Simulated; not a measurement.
Timings for BPH2: PBE, CCSD(T) and more

BPH2 has 4 atoms, and is taken here as neutral and with spin multiplicity 3, which need not be its ground state. A run at the CCSD(T)/def2-QZVPP level (187 basis functions) finished in 12 s, on 4 threads of an Intel Xeon Platinum 8488C (Sapphire Rapids). Every run below took under a minute.

Neighbour distances: B–P 1.74 Å, B–H 1.20 Å. Single points, computed with an electronic-structure code.

Method    Basis                       Energy (hartree)  Correlation energy (hartree)  Wall time  Hardware                                                Notes
PBE       cc-pVDZ (42 functions)      −367.09025        –                             1.3 s      1 thread, AMD EPYC 7R13 (Zen 3)                         unrestricted
r²SCAN    cc-pVDZ (42 functions)      −367.25400        –                             2.9 s      1 thread, AMD EPYC 7R13 (Zen 3)                         unrestricted
HF        cc-pVDZ (42 functions)      −366.52237        –                             0.30 s     1 thread, AMD EPYC 7R13 (Zen 3)                         unrestricted
B3LYP     cc-pVDZ (42 functions)      −367.32372        –                             0.98 s     1 thread, AMD EPYC 7R13 (Zen 3)                         unrestricted
PBE0      cc-pVDZ (42 functions)      −367.13289        –                             0.91 s     1 thread, AMD EPYC 7R13 (Zen 3)                         unrestricted
ωB97M-V   cc-pVDZ (42 functions)      −367.25563        –                             3.0 s      1 thread, AMD EPYC 7R13 (Zen 3)                         unrestricted
B2PLYP    cc-pVDZ (42 functions)      −367.13324        –                             1.2 s      1 thread, AMD EPYC 7R13 (Zen 3)                         6 frozen orbitals; unrestricted
RPA@PBE   cc-pVDZ (42 functions)      −366.82993        −0.32507                      1.7 s      1 thread, AMD EPYC 7R13 (Zen 3)                         6 frozen orbitals; unrestricted
CCSD(T)   cc-pVDZ (42 functions)      −366.72227        −0.19990                      1.5 s      1 thread, AMD EPYC 7R13 (Zen 3)                         6 frozen orbitals; unrestricted
CCSD(T)   def2-QZVPP (187 functions)  −366.80774        −0.25956                      12 s       4 threads, Intel Xeon Platinum 8488C (Sapphire Rapids)  6 frozen orbitals; unrestricted
CCSDT(Q)  cc-pVDZ (42 functions)      −366.72349        −0.20112                      11 s       1 thread, AMD EPYC 7R13 (Zen 3)                         6 frozen orbitals; unrestricted
CCSDTQ    6-31G (26 functions)        −366.57106        −0.10251                      25 s       1 × NVIDIA H100 + 2 threads, AMD EPYC 7R13 (Zen 3)      6 frozen orbitals; unrestricted
full CI   6-31G (26 functions)        −366.57105        –                             34 s       1 × NVIDIA H100 + 2 threads, AMD EPYC 7R13 (Zen 3)      6 frozen orbitals; restricted open-shell

No ratio to PBE/cc-pVDZ is drawn for the higher levels, because of different hardware or settings or searches for a lower state. CCSDT(Q)/cc-pVDZ lies 1.22 millihartree below CCSD(T)/cc-pVDZ.

Another geometry was used too. Neighbour distances: B–P 1.90 Å, B–H 1.20 to 1.21 Å. The geometry need not be a minimum. Single points, run with an electronic-structure code. Each run used 1 thread of an Intel Xeon at 2.5 GHz.

Method         Basis                   Energy (hartree)  Correlation energy (hartree)  Wall time  Notes
PBE            cc-pVDZ (42 functions)  −367.10118        –                             2.8 s      unrestricted
MP2            6-31G* (38 functions)   −366.67262        −0.15563                      2.6 s      no frozen orbitals; unrestricted; also forces
MRCISD+Q(2,4)  6-31G (26 functions)    −366.58759        –                             4.9 s      frozen core; restricted open-shell

No ratio to PBE/cc-pVDZ is drawn for MP2/6-31G* or MRCISD+Q(2,4)/6-31G, since the runs differ in settings. A busy host probably lengthened the runs of PBE/cc-pVDZ and MP2/6-31G*.

The CCSD(T)/def2-QZVPP run was launched with:
    dft run in.yaml --threads 4 --pin off --events-out ev --progress --plain --max-ram 9574MiB

Each time is the wall time of a single run on a shared host, where other jobs can slow it. Other jobs may have used the GPU too. The times of the program are those of a development build of December 2026. Unless noted, its times include a search for a lower state from other starts. The results hold for the settings shown, and need not be converged.
